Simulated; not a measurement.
Timings for WNH3: PBE, RPA@PBE and more

WNH3 has 5 atoms, and is taken here as neutral and with spin multiplicity 3, which need not be its ground state. A run at the RPA@PBE/def2-SVP level (61 basis functions) took 59 s, on 1 thread of an AMD EPYC 7R13 (Zen 3). Every run below took under five minutes.

Neighbour distances: W–N 2.16 Å, N–H 1.02 Å. Single points, run with an electronic-structure code. Settings: def2-SVP (61 functions); unrestricted; core potential. Each one ran with 1 thread of an AMD EPYC 7R13 (Zen 3).

Method   Energy (hartree)  Correlation energy (hartree)  Wall time  Notes
BLYP     −123.39546        –                             48 s
PBE      −123.39343        –                             42 s
r²SCAN   −123.43654        –                             81 s
HF       −122.42713        –                             17 s
B3LYP    −123.46090        –                             34 s
PBE0     −123.35411        –                             35 s
ωB97M-V  −123.30435        –                             3.5 min
B2PLYP   −123.16187        –                             83 s       5 frozen orbitals
RPA@PBE  −122.89312        −0.49578                      59 s       5 frozen orbitals

No ratio to PBE is drawn for the higher levels, because of searches for a lower state. ⟨S²⟩ of the unrestricted determinant reaches 3.36, against 2.00 for a pure spin state.

The RPA@PBE run was launched with:
    dft run in.yaml --threads 1 --pin off --events-out ev --progress --plain --max-ram 2816MiB --backend cpu

Times are wall-clock times, each measured once on a shared host, where other jobs can slow it. The times of the program are those of a development build of December 2026. Unless noted, its times include a search for a lower state from other starts. The results hold for the settings shown, and need not be converged.
